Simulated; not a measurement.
# Timings for K3NaS2: PBE, HSE06 and more

The system is a crystal of composition K3NaS2. A run at the HSE06 level (6 atoms, 6×6×2 k mesh) needed 74 s, on 4 threads of an Arm Neoverse V1.

Cell: 6 atoms, space group P-6m2, edges of 5.066, 5.066 and 7.148 Å, angles of 90°, 90° and 120°, 26.48 Å³ per atom. Single points with forces, stress and bands on a path, computed with an electronic-structure code. Settings: no spin polarisation. Each one ran with 4 threads of an Arm Neoverse V1.
- PBE (plane waves to 420 eV with PAW; 6×6×4 mesh): 7.1 s; gap 2.08 eV, pressure 0.8 GPa, largest force 0.028 eV/Å
- r²SCAN (plane waves to 500 eV with PAW; 6×6×4 mesh): 6.2 s; gap 2.70 eV, pressure 0.0 GPa, largest force 0.002 eV/Å
- HSE06 (plane waves to 420 eV with PAW; 6×6×2 mesh): 74 s; gap 3.03 eV, pressure 0.3 GPa, largest force 0.020 eV/Å
- PBE0 (plane waves to 420 eV with PAW; 6×6×2 mesh): 73 s; gap 3.71 eV, pressure 0.2 GPa, largest force 0.019 eV/Å

No ratio to PBE is drawn for r²SCAN, HSE06 or PBE0, since the runs differ in settings.

Starting cell: 6 atoms, space group P-6m2, edges of 5.079, 5.079 and 7.472 Å, angles of 90°, 90° and 120°, 27.82 Å³ per atom. Relaxations of cell and atoms, computed with an electronic-structure code. Settings: a 6×6×4 k mesh; no spin polarisation. Hardware for each run: 4 threads of an Arm Neoverse V1.
- PBEsol (plane waves to 420 eV with PAW): 12 s; relaxed volume 25.96 Å³/atom, gap 2.06 eV
- r²SCAN (plane waves to 500 eV with PAW; also fields on a grid): 30 s; relaxed volume 26.48 Å³/atom, gap 2.70 eV

No ratio is drawn from the two times, since the runs differ in settings.

The HSE06 run was launched with `dft run input.yaml --threads 4 --pin off --max-ram 5529MiB --backend cpu --events-out ev --progress --plain --runs-dir out`.

Each time is the wall time of a single run on a shared host, where other jobs can slow it. The times of the program are those of a development build of December 2026. Gaps are read on the k mesh, which can miss the band edges. Results belong to these settings; their convergence is not shown here.
